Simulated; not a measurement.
# The cost of calculations on Mg5Se4

Mg5Se4 has 9 atoms, and is taken here as neutral and with spin multiplicity 3, which need not be its ground state. A run at the PBE0-D4/def2-SVP level (218 basis functions) finished in 31 s, on 4 threads of an Arm Neoverse V2. Every run below took under a minute.

Neighbour distances: Mg–Se 2.50 to 2.78 Å, Mg–Mg 3.08 to 3.33 Å. Single points, run with an electronic-structure code. Settings: def2-SVP (218 functions); unrestricted; no search from other starts. Each one ran with 4 threads of an Arm Neoverse V2.

| Method | Energy (hartree) | Wall time | Notes |
| --- | --- | --- | --- |
| PBE-D4 | −10603.49403 | 17 s | started from an earlier run |
| PBE0-D4 | −10603.89582 | 31 s |  |
| r²SCAN0-D4 | −10605.34545 | 59 s | started from an earlier run |

No ratio to PBE-D4 is drawn for PBE0-D4 or r²SCAN0-D4, because of different settings or a start from an earlier run.

The PBE0-D4 run was launched with `dft run in.yaml --threads 4 --pin off --events-out ev --progress --plain --max-ram 6963MiB`.

Times are wall-clock times, each measured once on a shared host, where other jobs can slow it. The times of the program are those of a development build of December 2026. The results hold for the settings shown, and need not be converged.
